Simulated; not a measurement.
# C4H14O5Ti at 10 levels of theory: results, times and hardware

C4H14O5Ti has 24 atoms, and is taken here as neutral and with spin multiplicity 1. A run at the CCSD(T)/def2-TZVP level (394 basis functions) took 42 s, on one NVIDIA H100 GPU and 4 threads of an AMD EPYC 7R13 (Zen 3). Every run below took under a minute.

Neighbour distances: Ti–O 1.78 to 2.37 Å, C–O 1.38 to 1.39 Å, O–H 0.97 Å, C–H 1.10 to 1.11 Å. Single points, computed with an electronic-structure code. Each one ran with one NVIDIA H100 GPU and 4 threads of an AMD EPYC 7R13 (Zen 3).

| Method | Basis | Energy (hartree) | Dipole (D) | Wall time | Notes |
| --- | --- | --- | --- | --- | --- |
| LDA | def2-TZVPP | −1380.65660 | 0.71 | 3.8 s | also forces |
| PBE-D4 | def2-TZVPP | −1386.05534 | 0.61 | 4.2 s | also forces |
| B97M-V | def2-TZVPP | −1386.54320 | 0.53 | 5.5 s | also forces |
| r²SCAN-D4 | def2-TZVPP | −1386.57082 | 0.59 | 4.2 s | also forces |
| B3LYP-D4 | def2-TZVPP | −1386.92936 | 0.62 | 5.9 s | also forces |
| PBE0-D4 | def2-TZVPP | −1386.07203 | 0.59 | 4.5 s | also forces |
| ωB97M-V | def2-TZVPP | −1386.58491 | 0.58 | 6.9 s | also forces |
| B2PLYP | def2-TZVPP | −1386.30950 | – | 5.4 s |  |
| MP2 | def2-TZVPP | −1385.09946 | – | 2.7 s |  |
| CCSD(T) | def2-TZVP (394 functions) | −1385.15880 | – | 42 s |  |

No ratio to PBE-D4/def2-TZVPP is drawn for the higher levels, because of different settings or a GPU on a shared host.

Each time is the wall time of a single run on a shared host, where other jobs can slow it. Other jobs may have used the GPU too. The times of the program are those of a development build of December 2026. Unless noted, its times include a search for a lower state from other starts. Results belong to these settings; their convergence is not shown here.
